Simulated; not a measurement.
# CH4SiTe at 2 levels of theory: results, times and hardware

CH4SiTe (SMILES C[SiH]=[Te]) has 7 atoms, and is taken here as neutral and with spin multiplicity 3, which need not be its ground state. A run at the PBE0/def2-TZVPD level (175 basis functions) took 55 s, on 1 thread of an Intel Xeon at 2.5 GHz (Skylake/Cascade Lake). Every run below took under a minute.

Neighbour distances: Si–Te 2.32 Å, Si–C 1.88 Å, Si–H 1.51 Å, C–H 1.11 Å. Single point, computed with an electronic-structure code. Settings: def2-TZVPD (175 functions); unrestricted; core potential. PBE0 took 55 s on 1 thread of an Intel Xeon at 2.5 GHz (Skylake/Cascade Lake). Result: energy −597.83410 hartree.

Another geometry was used too. Neighbour distances: Si–Te 2.33 Å, Si–C 1.89 Å, Si–H 1.46 Å, C–H 1.09 Å. Single point, computed with an electronic-structure code. Settings: def2-SVP (78 functions); unrestricted; no search from other starts; core potential. r²SCAN-D4 took 7.8 s on 1 thread of an Intel Xeon at 2.5 GHz (Skylake/Cascade Lake). Result: energy −597.89306 hartree.

The PBE0/def2-TZVPD run was launched with `dft run input.yaml --threads 1 --pin off --max-ram 2610MiB --events-out events.jsonl --progress --plain --runs-dir runs`.

Each time is the wall time of a single run on a host shared with other jobs, which makes it rough. The times of the program are those of a development build of December 2026. Unless noted, its times include a search for a lower state from other starts. The results hold for the settings shown, and need not be converged.
